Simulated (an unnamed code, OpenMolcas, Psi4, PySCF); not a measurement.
# How long does CCSD(T) take for GeSe?

GeSe (SMILES [Ge-]#[Se+]) has 2 atoms, and is taken here as neutral and with spin multiplicity 1. A run at the CCSD(T)/aug-cc-pVTZ level (118 basis functions) finished in 2.4 min in PySCF, on 1 thread of an Arm Neoverse V1.

Neighbour distances: Ge–Se 2.13 Å. Single points, computed with PySCF 2.14.0.

| Method | Basis | Energy (hartree) | Correlation energy (hartree) | HOMO–LUMO gap (eV) | Dipole (D) | Wall time | Hardware | Notes |
| --- | --- | --- | --- | --- | --- | --- | --- | --- |
| PBE | STO-6G (36 functions) | −4453.90784 | – | 1.04 | 1.04 | 5.4 s | 1 thread, Arm Neoverse V1 |  |
| SVWN5 | STO-6G (36 functions) | −4447.58594 | – | 1.00 | 1.00 | 3.9 s | 1 thread, Arm Neoverse V1 |  |
| r²SCAN | STO-6G (36 functions) | −4454.87357 | – | 1.82 | 1.30 | 6.6 s | 1 thread, Arm Neoverse V1 |  |
| HF | STO-3G (36 functions) | −4425.31484 | – | 11.21 | 2.67 | 0.79 s | 1 thread, Arm Neoverse V1 |  |
| B3LYP | STO-6G (36 functions) | −4454.65790 | – | 4.24 | 1.49 | 5.1 s | 1 thread, Arm Neoverse V1 |  |
| M06-2X | STO-6G (36 functions) | −4454.58474 | – | 7.39 | 1.90 | 6.0 s | 1 thread, Arm Neoverse V1 |  |
| PBE0 | STO-6G (36 functions) | −4454.24722 | – | 4.96 | 1.58 | 4.8 s | 1 thread, Arm Neoverse V1 |  |
| B2PLYP | STO-6G (36 functions) | −4454.01402 | – | – | – | 4.8 s | 1 thread, Arm Neoverse V1 | 18 frozen orbitals |
| MP2 | STO-6G (36 functions) | −4452.03929 | −0.07524 | – | – | 2.2 s | 1 thread, Arm Neoverse V1 | 18 frozen orbitals |
| CISD | STO-6G (36 functions) | −4452.04188 | −0.07784 | – | – | 2.2 s | 1 thread, Arm Neoverse V1 | 18 frozen orbitals |
| G₀W₀@BPW91 | cc-pVQZ (136 functions) | – | – | 8.72 | – | 55 s | 1 thread, Arm Neoverse N1 |  |
| CCSD(T) | STO-6G (36 functions) | −4452.05223 | −0.08818 | – | – | 2.2 s | 1 thread, Arm Neoverse V1 | 18 frozen orbitals |
| CCSD(T) | aug-cc-pVTZ (118 functions) | −4475.75076 | −0.41495 | – | – | 2.4 min | 1 thread, Arm Neoverse V1 | 18 frozen orbitals |
| CCSDT | STO-6G (36 functions) | −4452.05341 | −0.08936 | – | – | 4.5 s | 1 thread, Arm Neoverse V1 | 18 frozen orbitals |
| CCSDT(Q) | STO-6G (36 functions) | −4452.05291 | −0.08886 | – | – | 14 s | 1 thread, Arm Neoverse V1 | 18 frozen orbitals |
| CCSDTQ | STO-6G (36 functions) | −4452.05303 | −0.08898 | – | – | 49 s | 1 thread, Arm Neoverse V1 | 18 frozen orbitals |

With matching settings and hardware, PBE0/STO-6G took about 0.89 times as long as PBE/STO-6G, B2PLYP/STO-6G about 0.89 times and CCSDT(Q)/STO-6G about 2.6 times. A ratio under one can come from fewer iterations or a quieter host. No ratio to PBE/STO-6G is drawn for some of the others, because of different hardware or settings or a very short run. The GW gap is that between quasiparticle levels. CCSDTQ/STO-6G lies 0.80 millihartree below CCSD(T)/STO-6G.

Another geometry was used too. Neighbour distances: Ge–Se 2.14 Å. Single points, run with the unnamed code. Each one ran with 1 thread of an AMD EPYC.

| Method | Basis | Energy (hartree) | Correlation energy (hartree) | HOMO–LUMO gap (eV) | Dipole (D) | Notes |
| --- | --- | --- | --- | --- | --- | --- |
| PBE | cc-pVDZ (54 functions) | −4477.86836 | – | 3.47 | – |  |
| r²SCAN | cc-pVDZ (54 functions) | −4478.51230 | – | – | 1.63 | also forces |
| HF | cc-pVDZ (54 functions) | −4475.18892 | – | 10.10 | – |  |
| B3LYP | cc-pVDZ (54 functions) | −4478.62037 | – | – | – |  |
| B2PLYP | cc-pVDZ (54 functions) | −4477.70003 | – | – | – | 28 frozen orbitals |
| RPA@PBE | cc-pVDZ (54 functions) | −4475.46870 | −0.31060 | – | – | 28 frozen orbitals |
| SC-NEVPT2(6,6) | def2-SVP (64 functions) | −4474.87925 | – | – | – | frozen core; no search from other starts; also forces |
| BCCD(T) | cc-pVDZ (54 functions) | −4475.40106 | −0.21214 | – | – | 28 frozen orbitals |
| CCSDTQ | cc-pVDZ (54 functions) | −4475.40288 | −0.21396 | – | – | 28 frozen orbitals |

Neighbour distances: Ge–Se 2.13 Å. Single points, run with Psi4 1.11.

| Method | Basis | Energy (hartree) | Correlation energy (hartree) | HOMO–LUMO gap (eV) | Dipole (D) | Hardware | Notes |
| --- | --- | --- | --- | --- | --- | --- | --- |
| PBE | aug-cc-pVTZ (118 functions) | −4478.00944 | – | 3.47 | 1.61 | 1 thread, Intel Xeon Platinum 8223CL (Skylake/Cascade Lake) |  |
| r²SCAN | aug-cc-pVTZ (118 functions) | −4478.65517 | – | 3.79 | 1.66 | 1 thread, AMD EPYC 9B45 (Zen 5) |  |
| ωB97M-V | aug-cc-pVTZ (118 functions) | −4478.43209 | – | 8.90 | 2.08 | 1 thread, AMD EPYC 9B45 (Zen 5) |  |
| B2PLYP | aug-cc-pVTZ (118 functions) | −4477.90788 | – | – | – | 1 thread, AMD EPYC 9B45 (Zen 5) | 18 frozen orbitals; density fitting for correlation |
| MP4 | 6-31G** (70 functions) | −4475.18708 | −0.52360 | – | – | 1 thread, Intel Xeon 6975P-C (Granite Rapids) | 18 frozen orbitals; Cartesian functions |
| CCSD | aug-cc-pVTZ (118 functions) | −4475.72699 | −0.39119 | – | – | 1 thread, AMD EPYC 9B45 (Zen 5) | 18 frozen orbitals |

No ratio to PBE/aug-cc-pVTZ is drawn for the higher levels, since the runs differ in hardware and settings.

The geometry is the same as just above. Single points, computed with OpenMolcas 26.06. Settings: aug-cc-pVTZ (118 functions). Hardware for each run: 1 thread of an Arm Neoverse V1.

| Method | Energy (hartree) | Correlation energy (hartree) | HOMO–LUMO gap (eV) | Dipole (D) | Notes |
| --- | --- | --- | --- | --- | --- |
| PBE | −4478.00943 | – | 3.47 | 1.61 | also forces |
| r²SCAN | −4478.65553 | – | 3.79 | 1.66 | also forces |
| HF | −4475.33580 | – | 9.86 | 2.49 | also forces |
| B3LYP | −4478.76297 | – | 4.71 | 1.84 | also forces |
| B2PLYP | −4477.90787 | – | – | – | 18 frozen orbitals |
| MP2 | −4475.71835 | −0.38255 | – | – | 18 frozen orbitals |

The CCSD(T)/aug-cc-pVTZ run was launched with `OMP_NUM_THREADS=1 python job.py`.

Times are wall-clock times, each measured once on a host shared with other jobs, which makes it rough. The unnamed code was a development build of December 2026. Results belong to these settings; their convergence is not shown here.
